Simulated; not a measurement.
# How long does r²SCAN take for InAlSnSiH2?

InAlSnSiH2 has 6 atoms, and is taken here with a charge of +1 and with spin multiplicity 2. A run at the r²SCAN-D4/def2-SVP level (98 basis functions) took 3.3 s, on 2 threads of an Intel Xeon 6975P-C (Granite Rapids). Every run below took under a minute.

Neighbour distances: Al–Sn 2.62 Å, In–Si 3.00 Å, Al–Si 2.46 Å, Sn–H 1.86 Å. No bond of normal length joins InAlSnSiH and H, which come within 2.05 Å. Single points, run with an electronic-structure code. Settings: unrestricted. Each one ran with 2 threads of an Intel Xeon 6975P-C (Granite Rapids).

| Method | Basis | Energy (hartree) | Wall time | Notes |
| --- | --- | --- | --- | --- |
| r²SCAN-D4 | def2-SVP (98 functions) | −937.17851 | 3.3 s | no search from other starts; core potential |
| HF | STO-3G (74 functions) | −12171.62756 | 20 s |  |

No ratio is drawn from the two times, since the runs differ in settings. ⟨S²⟩ of the unrestricted determinant reaches 1.39, against 0.75 for a pure spin state.

The r²SCAN-D4/def2-SVP run was launched with `dft run input.yaml --threads 2 --pin off --max-ram 4350MiB --events-out events.jsonl --progress --plain --runs-dir runs`.

Each time is the wall time of a single run on a shared host, where other jobs can slow it. The times of the program are those of a development build of December 2026. Unless noted, its times include a search for a lower state from other starts. The results hold for the settings shown, and need not be converged.
